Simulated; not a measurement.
# CHGeO at 3 levels of theory: results, times and hardware

CHGeO (SMILES O=[C]=[GeH]) has 4 atoms, and is taken here as neutral and with spin multiplicity 2. A run at the CCSD(T)/def2-TZVP level (116 basis functions) took 53 s, on 1 thread of an Arm Neoverse V2. Every run below took under a minute.

Neighbour distances: Ge–C 1.96 Å, C–O 1.14 Å, Ge–H 1.59 Å. Single points, computed with an electronic-structure code. Settings: unrestricted. Each one ran with 1 thread of an Arm Neoverse V2.
- PBE0 (def2-TZVPD, 140 functions; also forces): 6.0 s; energy −2190.54013 hartree, dipole 0.21 D
- CCSD(T) (def2-TZVP, 116 functions; 11 frozen orbitals): 53 s; energy −2189.31170 hartree, correlation energy −0.62761 hartree

No cost ratio is given, since the runs differ in settings.

Another geometry was used too. Neighbour distances: Ge–C 1.89 Å, C–O 1.16 Å, Ge–H 1.60 Å. Single point, run with an electronic-structure code. Settings: def2-SVP (65 functions); unrestricted; no search from other starts. r²SCAN-D4 took 2.1 s on 1 thread of an Arm Neoverse V2. Result: energy −2190.46977 hartree.

The CCSD(T)/def2-TZVP run was launched with `dft run input.yaml --threads 1 --pin off --max-ram 2610MiB --events-out events.jsonl --progress --plain --runs-dir runs`.

Times are wall-clock times, each measured once on a host shared with other jobs, which makes it rough. The times of the program are those of a development build of December 2026. Unless noted, its times include a search for a lower state from other starts. Results belong to these settings; their convergence is not shown here.
